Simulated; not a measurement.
# How long does r²SCAN take for CaYRh2?

The system is a crystal of composition CaYRh2. A relaxation of cell and atoms at the r²SCAN level (4 atoms, 12×12×12 k mesh) needed 78 s, on 1 thread of an Arm Neoverse V2. Every run below took under five minutes.

Starting cell: 4 atoms, space group Fm-3m, edges of 4.810 Å, angles of 60°, 19.67 Å³ per atom. Relaxations of cell and atoms, run with an electronic-structure code. Settings: a 12×12×12 k mesh; no spin polarisation.

| Method | Basis | Relaxed volume (Å³/atom) | Gap (eV) | Wall time | Hardware |
| --- | --- | --- | --- | --- | --- |
| PBE | PAW, 420 eV | 20.03 | none | 47 s | 1 thread, Arm Neoverse V1 |
| r²SCAN | PAW, 500 eV | 19.61 | none | 78 s | 1 thread, Arm Neoverse V2 |

No cost ratio is given, since the runs differ in hardware and settings.

The r²SCAN run was launched with `dft run input.yaml --threads 1 --pin off --max-ram 2560MiB --backend cpu --events-out ev --progress --plain --runs-dir out`.

Each time is the wall time of a single run on a host shared with other jobs, which makes it rough. The times of the program are those of a development build of December 2026. Results belong to these settings; their convergence is not shown here.
